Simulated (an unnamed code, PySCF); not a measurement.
# How long does MP2 take for Si4PH11?

Si4PH11 (SMILES [SiH3][Si]([SiH3])([SiH3])P) has 16 atoms, and is taken here as neutral and with spin multiplicity 1. A run at the MP2/def2-TZVPP level (364 basis functions) needed 7.5 s in the unnamed code, on 4 threads of an Arm Neoverse V2.

Neighbour distances: Si–P 2.30 Å, Si–Si 2.35 Å, P–H 1.44 Å, Si–H 1.51 Å. Single points, computed with the unnamed code. Each run used 4 threads of an Arm Neoverse V2.

| Method | Basis | Energy (hartree) | Correlation energy (hartree) | Wall time | Notes |
| --- | --- | --- | --- | --- | --- |
| MP2 | def2-TZVPP (364 functions) | −1503.59035 | −0.67019 | 7.5 s | 25 frozen orbitals |
| CCSD(T) | def2-SVP (145 functions) | −1503.04934 | −0.65549 | 10 s | 25 frozen orbitals |

No cost ratio is given, since the runs differ in settings.

Another geometry was used too. Neighbour distances: Si–P 2.28 Å, Si–Si 2.34 Å, P–H 1.43 Å, Si–H 1.50 Å. NMR calculation with field gradients, computed with PySCF 2.14.0 (with in-house routines). Settings: pcSseg-1 (175 functions); density fitting; PBE0. Result: mean H shielding 27.86 ppm, HOMO–LUMO gap 6.82 eV.

Another geometry was used too. Neighbour distances: Si–P 2.27 Å, Si–Si 2.35 to 2.36 Å, P–H 1.38 Å, Si–H 1.46 to 1.47 Å. Single point, run with the unnamed code. Settings: def2-SVP (145 functions); no search from other starts. r²SCAN-D4 took 1.8 s on 4 threads of an Arm Neoverse V2. Result: energy −1505.32379 hartree.

The MP2/def2-TZVPP run was launched with `dft run input.yaml --threads 4 --pin off --max-ram 7830MiB --events-out events.jsonl --progress --plain --runs-dir runs`.

Each time is the wall time of a single run on a shared host, where other jobs can slow it. The times of the unnamed code are those of a development build of December 2026. Unless noted, its times include a search for a lower state from other starts. The results hold for the settings shown, and need not be converged.
